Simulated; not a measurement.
CH2NaSi: results and run times by method

CH2NaSi has 5 atoms, and is taken here as neutral and with spin multiplicity 2. A run at the CCSD(T)/def2-TZVPP level (133 basis functions) took 39 s, on 2 threads of an Intel Xeon Platinum 8259CL (Cascade Lake). Every run below took under a minute.

Neighbour distances include: Na–Si 2.86 Å, Si–C 1.71 Å, Na–C 2.30 Å, Si–H 1.57 Å. Single points, computed with an electronic-structure code. Settings: def2-TZVPP (133 functions); unrestricted. Hardware for each run: 2 threads of an Intel Xeon Platinum 8259CL (Cascade Lake).

Method     Energy (hartree)  Correlation energy (hartree)  Wall time  Notes
PBE-D4     −490.69987        –                             3.8 s
r²SCAN-D4  −490.93417        –                             7.0 s
B3LYP-D4   −491.05465        –                             3.8 s
PBE0-D4    −490.73899        –                             5.5 s
ωB97M-V    −490.95173        –                             13 s
CCSD(T)    −490.22384        −0.48755                      39 s       7 frozen orbitals

No ratio to PBE-D4 is drawn for the higher levels, because of different settings or searches for a lower state. ⟨S²⟩ of the unrestricted determinant reaches 1.04, against 0.75 for a pure spin state. The T1 diagnostic reaches 0.052, so coupled cluster is less dependable here than usual.

The CCSD(T) run was launched with:
    dft run in.yaml --threads 2 --pin off --events-out ev --progress --plain --max-ram 4352MiB

Times are wall-clock times, each measured once on a shared host, where other jobs can slow it. The times of the program are those of a development build of December 2026. Unless noted, its times include a search for a lower state from other starts. The results hold for the settings shown, and need not be converged.
